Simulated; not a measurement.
# How long does r²SCAN take for Cs2LiScCl6?

The system is a crystal of composition Cs2LiScCl6. A run at the r²SCAN level (10 atoms, 4×4×4 k mesh) finished in 84 s, on 2 threads of an AMD EPYC (Zen 3). Every run below took under five minutes.

Cell: 10 atoms, space group Fm-3m, edges of 7.362 Å, angles of 60°, 28.22 Å³ per atom. Single points with forces and stress, computed with an electronic-structure code. Settings: a 4×4×4 k mesh; no spin polarisation.
- PBE (plane waves to 420 eV with PAW): 8.1 s on 1 thread of an Arm Neoverse V1; gap 3.78 eV, pressure −0.1 GPa, largest force 0.020 eV/Å
- PBEsol (plane waves to 420 eV with PAW): 7.7 s on 2 threads of an Arm Neoverse N1; gap 3.74 eV, pressure −1.8 GPa, largest force 0.160 eV/Å
- r²SCAN (plane waves to 500 eV with PAW; also Bader charges and fields on a grid): 84 s on 2 threads of an AMD EPYC (Zen 3); gap 4.22 eV, pressure −0.9 GPa, largest force 0.057 eV/Å

No ratio to PBE is drawn for r²SCAN, since the runs differ in hardware and settings.

The r²SCAN run was launched with `dft run input.yaml --threads 2 --pin off --max-ram 4096MiB --backend cpu --events-out ev --progress --plain --runs-dir out`.

Each time is the wall time of a single run on a host shared with other jobs, which makes it rough. The times of the program are those of a development build of December 2026. Gaps are read on the k mesh, which can miss the band edges. The results hold for the settings shown, and need not be converged.
